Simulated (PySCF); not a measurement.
# C6H8ClFO: results and run times by method

C6H8ClFO (SMILES C=CC(Cl)C(C)(F)C=O) has 17 atoms, and is taken here as neutral and with spin multiplicity 1. An NMR calculation at the PBE0/pcSseg-1 level (200 basis functions) needed 1.9 min in PySCF, on 1 thread of an Intel Xeon at 2.5 GHz. Every run below took under five minutes.

Neighbour distances include: C–Cl 1.80 Å, C–F 1.38 Å, C–O 1.20 Å, C–C 1.32 to 1.54 Å. NMR calculations, run with PySCF 2.14.0 (with in-house routines). Settings: density fitting.
- PW91 (6-31G, 101 functions): 25 s on 1 thread of an Arm Neoverse V1; mean C shielding 88.5 ppm, mean H shielding 28.16 ppm, HOMO–LUMO gap 3.65 eV
- PBE0 (pcSseg-1, 200 functions; also fields on a grid): 1.9 min on 1 thread of an Intel Xeon at 2.5 GHz; mean C shielding 72.5 ppm, mean H shielding 27.11 ppm, HOMO–LUMO gap 6.40 eV

No ratio is drawn from the two times, since the runs differ in hardware and settings.

Each time is the wall time of a single run on a shared host, where other jobs can slow it. Results belong to these settings; their convergence is not shown here.
